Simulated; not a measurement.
# CH6O3Sn at 2 levels of theory: results, times and hardware

CH6O3Sn (SMILES [OH][SnH2][CH](O)O) has 11 atoms, and is taken here as neutral and with spin multiplicity 1. A run at the r²SCAN-D4/def2-SVP level (112 basis functions) needed 1.7 s, on 2 threads of an Arm Neoverse V2. Every run below took under ten seconds.

Neighbour distances include: Sn–O 2.01 Å, Sn–C 2.24 Å, C–O 1.36 to 1.39 Å, Sn–H 1.72 to 1.74 Å. Single points, computed with an electronic-structure code. Each run used 2 threads of an Arm Neoverse V2.
- r²SCAN-D4 (def2-SVP, 112 functions; no search from other starts; core potential): 1.7 s; energy −481.39144 hartree, HOMO–LUMO gap 5.10 eV
- HF (STO-3G, 53 functions): 0.40 s; energy −6225.68184 hartree

No ratio is drawn from the two times, since the runs differ in settings.

The r²SCAN-D4/def2-SVP run was launched with `dft run input.yaml --threads 2 --pin off --max-ram 5220MiB --events-out events.jsonl --progress --plain --runs-dir runs`.

Times are wall-clock times, each measured once on a host shared with other jobs, which makes it rough. The times of the program are those of a development build of December 2026. Unless noted, its times include a search for a lower state from other starts. The results hold for the settings shown, and need not be converged.
